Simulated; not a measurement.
# Timings for Si2PH5O: r²SCAN, CCSD(T) and more

Si2PH5O (SMILES O1[SiH2][SiH2]P1) has 9 atoms, and is taken here as neutral and with spin multiplicity 1. A run at the CCSD(T)/def2-SVP level (93 basis functions) took 6.6 s, on 2 threads of an AMD EPYC (Zen 3). Every run below took under ten seconds.

Neighbour distances include: Si–P 2.34 Å, Si–Si 2.36 Å, P–O 1.71 Å, Si–O 1.70 Å. Single points, computed with an electronic-structure code. Each one ran with 2 threads of an AMD EPYC (Zen 3).
- MP2 (def2-TZVPP, 227 functions; 16 frozen orbitals): 9.6 s; energy −997.09599 hartree, correlation energy −0.62456 hartree
- CCSD(T) (def2-SVP, 93 functions; 16 frozen orbitals): 6.6 s; energy −996.60035 hartree, correlation energy −0.55981 hartree

No cost ratio is given, since the runs differ in settings.

Another geometry was used too. Neighbour distances include: Si–P 2.29 Å, Si–Si 2.34 Å, P–O 1.68 Å, Si–O 1.66 Å. Single point, computed with an electronic-structure code. Settings: def2-SVP (93 functions); no search from other starts. r²SCAN-D4 took 5.1 s on 1 thread of an Intel Xeon at 2.5 GHz (Skylake/Cascade Lake). Result: energy −998.11210 hartree.

The CCSD(T)/def2-SVP run was launched with `dft run input.yaml --threads 2 --pin off --max-ram 4350MiB --events-out events.jsonl --progress --plain --runs-dir runs`.

Each time is the wall time of a single run on a shared host, where other jobs can slow it. The times of the program are those of a development build of December 2026. Unless noted, its times include a search for a lower state from other starts. Results belong to these settings; their convergence is not shown here.
